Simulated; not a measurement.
# What PBE and CCSD(T) cost for CH8BNOSi

CH8BNOSi (SMILES BN[SiH2]CO) has 13 atoms, and is taken here as neutral and with spin multiplicity 1. A run at the CCSD(T)/def2-TZVPP level (278 basis functions) took 2.7 min, on 4 threads of an AMD EPYC 7B13 (Zen 3).

Neighbour distances include: Si–N 1.75 Å, Si–C 1.89 Å, C–O 1.42 Å, B–N 1.40 Å. Single points, computed with an electronic-structure code. Hardware for each run: 4 threads of an AMD EPYC 7B13 (Zen 3).

| Method | Basis | Energy (hartree) | Correlation energy (hartree) | HOMO–LUMO gap (eV) | Dipole (D) | Wall time | Notes |
| --- | --- | --- | --- | --- | --- | --- | --- |
| PBE-D4 | def2-TZVPP (278 functions) | −486.97096 | – | 4.69 | 0.66 | 2.5 s | also forces |
| r²SCAN-D4 | def2-TZVPP (278 functions) | −487.23011 | – | 5.32 | 0.72 | 4.2 s | also forces |
| PBE0-D4 | def2-TZVPP (278 functions) | −487.01931 | – | 7.08 | – | 2.9 s |  |
| ωB97M-V | def2-TZVPP (278 functions) | −487.25997 | – | 11.23 | 0.83 | 9.5 s | also forces |
| ωB97X-V | def2-TZVPP (278 functions) | −487.26433 | – | 11.59 | – | 6.5 s |  |
| B2PLYP | def2-TZVPP (278 functions) | −487.08985 | – | – | – | 5.5 s | 9 frozen orbitals |
| MP2 | def2-QZVPP (538 functions) | −486.52731 | −0.91405 | – | – | 24 s | 9 frozen orbitals |
| CCSD(T) | def2-TZVPP (278 functions) | −486.52953 | −0.93515 | – | – | 2.7 min | 9 frozen orbitals |

On like hardware and at like settings, r²SCAN-D4/def2-TZVPP took about 1.7 times as long as PBE-D4/def2-TZVPP, and ωB97M-V/def2-TZVPP about 3.9 times. No ratio to PBE-D4/def2-TZVPP is drawn for the other higher levels, since the runs differ in settings.

The CCSD(T)/def2-TZVPP run was launched with `dft run in.yaml --threads 4 --pin off --events-out ev --progress --plain --max-ram 10444MiB`.

Times are wall-clock times, each measured once on a host shared with other jobs, which makes it rough. The times of the program are those of a development build of December 2026. Unless noted, its times include a search for a lower state from other starts. Results belong to these settings; their convergence is not shown here.
